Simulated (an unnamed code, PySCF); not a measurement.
# The cost of calculations on C2N2

C2N2 (SMILES N#CC#N) has 4 atoms, and is taken here as neutral and with spin multiplicity 1. A run at the CCSD(T)/def2-QZVPP level (228 basis functions) took 7.5 s in the unnamed code, on one NVIDIA H100 GPU and 2 threads of an AMD EPYC 7R13 (Zen 3).

Neighbour distances: C–N 1.15 Å, C–C 1.38 Å. Single points, computed with the unnamed code.

| Method | Basis | Energy (hartree) | Correlation energy (hartree) | HOMO–LUMO gap (eV) | Wall time | Hardware | Notes |
| --- | --- | --- | --- | --- | --- | --- | --- |
| BLYP-D4 | def2-TZVPP (124 functions) | −185.70577 | – | 5.77 | 0.55 s | 2 threads, AMD EPYC 7R13 (Zen 3) |  |
| revPBE-D4 | def2-TZVPP (124 functions) | −185.69389 | – | 5.82 | 0.61 s | 2 threads, AMD EPYC 7R13 (Zen 3) |  |
| B97M-V | def2-TZVPP (124 functions) | −185.71335 | – | 6.32 | 2.0 s | 2 threads, AMD EPYC 7R13 (Zen 3) |  |
| r²SCAN-D4 | def2-TZVPP (124 functions) | −185.62181 | – | 6.21 | 1.3 s | 2 threads, AMD EPYC 7R13 (Zen 3) | also forces |
| HSE06-D4 | def2-TZVPP (124 functions) | −185.49579 | – | 7.33 | 0.95 s | 2 threads, AMD EPYC 7R13 (Zen 3) |  |
| LC-ωPBE | def2-TZVPP (124 functions) | −185.57512 | – | 13.30 | 1.2 s | 2 threads, AMD EPYC 7R13 (Zen 3) |  |
| PBE0-D4 | def2-TZVPP (124 functions) | −185.50489 | – | 8.12 | 0.66 s | 2 threads, AMD EPYC 7R13 (Zen 3) |  |
| PBE-QIDH | def2-TZVPP (124 functions) | −185.47148 | – | – | 1.7 s | 2 threads, AMD EPYC 7R13 (Zen 3) | 4 frozen orbitals |
| RPA@PBE | def2-TZVPP (124 functions) | −185.62272 | −1.00456 | – | 1.7 s | 2 threads, AMD EPYC 7R13 (Zen 3) | 4 frozen orbitals |
| CCSD(T) | def2-TZVPP (124 functions) | −185.35831 | −0.70151 | – | 5.5 s | 2 threads, AMD EPYC 7R13 (Zen 3) | 4 frozen orbitals |
| CCSD(T) | def2-QZVPP (228 functions) | −185.40400 | −0.74034 | – | 7.5 s | 1 × NVIDIA H100 + 2 threads, AMD EPYC 7R13 (Zen 3) | 4 frozen orbitals |

No ratio to BLYP-D4/def2-TZVPP is drawn for the higher levels, because of different hardware or settings or a very short run. A busy host probably lengthened several of these runs.

Another geometry was used too. Neighbour distances: C–N 1.16 Å, C–C 1.38 Å. Single points, computed with PySCF 2.14.0 (with in-house routines). Settings: def2-TZVP (124 functions); density fitting. Each run used 1 thread of an Arm Neoverse V1.

| Method | Energy (hartree) | HOMO–LUMO gap (eV) |
| --- | --- | --- |
| PBE-D3(BJ) | −185.51674 | 5.72 |
| r²SCAN-D3(BJ) | −185.62193 | 6.11 |
| HF | −184.65452 | 14.96 |
| PBE0-D3(BJ) | −185.50474 | 8.02 |

No ratio to PBE-D3(BJ) is drawn for r²SCAN-D3(BJ) or PBE0-D3(BJ), because of different settings or a very short run.

The CCSD(T)/def2-QZVPP run was launched with `dft run in.yaml --threads 2 --pin off --events-out ev --progress --plain --max-ram 22528MiB --backend cuda --devices 0, --max-vram 18GiB`.

Times are wall-clock times, each measured once on a host shared with other jobs, which makes it rough. Other jobs may have used the GPU too. The unnamed code was a development build of December 2026, and later builds may differ in speed. Unless noted, its times include a search for a lower state from other starts. The results hold for the settings shown, and need not be converged.
